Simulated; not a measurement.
# The cost of calculations on CH2Si2Sn

CH2Si2Sn (SMILES [CH2]1[Si]2=[Si]=[Sn]12) has 6 atoms, and is taken here as neutral and with spin multiplicity 3, which need not be its ground state. A run at the PBE0/def2-TZVPD level (197 basis functions) took 1.9 min, on 1 thread of an Arm Neoverse V2. Every run below took under five minutes.

Neighbour distances include: Sn–Si 2.61 to 2.64 Å, Sn–C 2.35 Å, Si–Si 2.22 Å, Si–C 1.85 Å. Single point, run with an electronic-structure code. Settings: def2-TZVPD (197 functions); unrestricted; core potential. PBE0 took 1.9 min on 1 thread of an Arm Neoverse V2. Result: energy −832.23036 hartree.

Another geometry was used too. Neighbour distances include: Sn–Si 2.68 Å, Sn–C 2.41 Å, Si–Si 2.23 Å, Si–C 1.84 Å. Single point, run with an electronic-structure code. Settings: def2-SVP (86 functions); unrestricted; no search from other starts; core potential. r²SCAN-D4 took 12 s on 1 thread of an Arm Neoverse V2. Result: energy −832.27171 hartree.

The PBE0/def2-TZVPD run was launched with `dft run input.yaml --threads 1 --pin off --max-ram 2610MiB --events-out events.jsonl --progress --plain --runs-dir runs`.

Times are wall-clock times, each measured once on a shared host, where other jobs can slow it. The times of the program are those of a development build of December 2026. Unless noted, its times include a search for a lower state from other starts. The results hold for the settings shown, and need not be converged.
